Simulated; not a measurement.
# Timings for C4H9Br: HF, B2PLYP and more

C4H9Br (SMILES CCCCBr) has 14 atoms, and is taken here as neutral and with spin multiplicity 3, which need not be its ground state. A run at the B2PLYP/ANO-RCC-VTZP level (289 basis functions) took 23 s, on one NVIDIA H100 GPU and 2 threads of an AMD EPYC 7R13 (Zen 3). Every run below took under a minute.

Neighbour distances: C–Br 1.95 Å, C–C 1.51 to 1.52 Å, C–H 1.09 to 1.10 Å. Single points, computed with an electronic-structure code. Settings: unrestricted. Hardware for each run: 1 thread of an Intel Xeon 6975P-C (Granite Rapids).
- HF (STO-3G, 47 functions): 1.7 s; energy −2699.30181 hartree
- B3LYP (6-31G*, 113 functions): 43 s; energy −2731.52458 hartree

No cost ratio is given, since the runs differ in settings.

Neighbour distances: C–Br 1.95 Å, C–C 1.51 to 1.52 Å, C–H 1.09 to 1.10 Å. Single point with forces, run with an electronic-structure code. Settings: ANO-RCC-VTZP (289 functions); unrestricted. B2PLYP (13 frozen orbitals) took 23 s on one NVIDIA H100 GPU and 2 threads of an AMD EPYC 7R13 (Zen 3). Result: energy −2763.47755 hartree.

The B2PLYP/ANO-RCC-VTZP run was launched with `dft run in.yaml --threads 2 --pin off --events-out ev --progress --plain --max-ram 32768MiB --backend cuda --devices 0, --max-vram 18GiB`.

Each time is the wall time of a single run on a shared host, where other jobs can slow it. Other jobs may have used the GPU too. The program was a development build of December 2026, and later builds may differ in speed. Unless noted, its times include a search for a lower state from other starts. Results belong to these settings; their convergence is not shown here.
